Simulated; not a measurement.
# What LDA and CCSD(T) cost for C2H4BNS

C2H4BNS (SMILES SC=C1BN1) has 9 atoms, and is taken here as neutral and with spin multiplicity 1. A run at the CCSD(T)/def2-TZVPP level (222 basis functions) needed 2.2 min, on 2 threads of an Arm Neoverse V1.

Neighbour distances include: C–S 1.76 Å, C–N 1.39 Å, C–C 1.33 Å, B–N 1.37 Å. Single points, run with an electronic-structure code. Each run used 2 threads of an Arm Neoverse V1.

| Method | Basis | Energy (hartree) | Correlation energy (hartree) | HOMO–LUMO gap (eV) | Dipole (D) | Wall time | Notes |
| --- | --- | --- | --- | --- | --- | --- | --- |
| LDA | def2-TZVPP (222 functions) | −553.61654 | – | 3.36 | – | 1.8 s |  |
| revPBE-D4 | def2-TZVPP (222 functions) | −556.33946 | – | 3.48 | – | 3.0 s |  |
| B97M-V | def2-TZVPP (222 functions) | −556.33468 | – | 3.97 | – | 13 s |  |
| r²SCAN-D4 | def2-TZVPP (222 functions) | −556.31017 | – | 3.93 | 2.35 | 7.0 s | also forces |
| HF | aug-cc-pVDZ (155 functions) | −554.69079 | – | – | – | 1.2 s |  |
| BHLYP-D4 | def2-TZVPP (222 functions) | −556.34051 | – | 7.51 | – | 4.4 s |  |
| HSE06-D4 | def2-TZVPP (222 functions) | −556.08784 | – | 4.76 | – | 4.4 s |  |
| PBE0-D4 | def2-TZVPP (222 functions) | −556.10459 | – | 5.54 | – | 4.2 s |  |
| PBE-QIDH | def2-TZVPP (222 functions) | −555.98177 | – | – | – | 8.0 s | 9 frozen orbitals |
| MP2 | def2-QZVPP (418 functions) | −555.60318 | −0.84242 | – | – | 28 s | 9 frozen orbitals |
| RPA@PBE | def2-TZVPP (222 functions) | −555.97342 | −1.28218 | – | – | 7.0 s | 9 frozen orbitals |
| CCSD(T) | def2-TZVPP (222 functions) | −555.60397 | −0.86169 | – | – | 2.2 min | 9 frozen orbitals |

With matching settings and hardware, PBE-QIDH/def2-TZVPP took about 4.4 times as long as LDA/def2-TZVPP, RPA@PBE/def2-TZVPP about 3.9 times and CCSD(T)/def2-TZVPP about 73 times. No ratio to LDA/def2-TZVPP is drawn for r²SCAN-D4/def2-TZVPP or MP2/def2-QZVPP, since the runs differ in settings.

The CCSD(T)/def2-TZVPP run was launched with `dft run in.yaml --threads 2 --pin off --events-out ev --progress --plain --max-ram 4352MiB`.

Each time is the wall time of a single run on a shared host, where other jobs can slow it. The program was a development build of December 2026, and later builds may differ in speed. Unless noted, its times include a search for a lower state from other starts. The results hold for the settings shown, and need not be converged.
